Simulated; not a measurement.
What HF and r²SCAN cost for C4H7F2N

C4H7F2N (SMILES FC(F)C1CNC1) has 14 atoms, and is taken here as neutral and with spin multiplicity 1. A run at the r²SCAN-D4/def2-SVP level (133 basis functions) took 1.5 s, on 4 threads of an Arm Neoverse V2. Every run below took under ten seconds.

Neighbour distances include: C–F 1.35 to 1.36 Å, C–N 1.47 Å, C–C 1.52 to 1.54 Å, N–H 1.01 Å. Single points, computed with an electronic-structure code. Each one ran with 4 threads of an Arm Neoverse V2.

Method     Basis                     Energy (hartree)  Wall time  Notes
r²SCAN-D4  def2-SVP (133 functions)  −410.51355        1.5 s      no search from other starts
HF         STO-3G (42 functions)     −403.49013        0.14 s

No cost ratio is given, since the runs differ in settings.

The r²SCAN-D4/def2-SVP run was launched with:
    dft run input.yaml --threads 4 --pin off --max-ram 7830MiB --events-out events.jsonl --progress --plain --runs-dir runs

Times are wall-clock times, each measured once on a host shared with other jobs, which makes it rough. The program was a development build of December 2026, and later builds may differ in speed. Unless noted, its times include a search for a lower state from other starts. The results hold for the settings shown, and need not be converged.
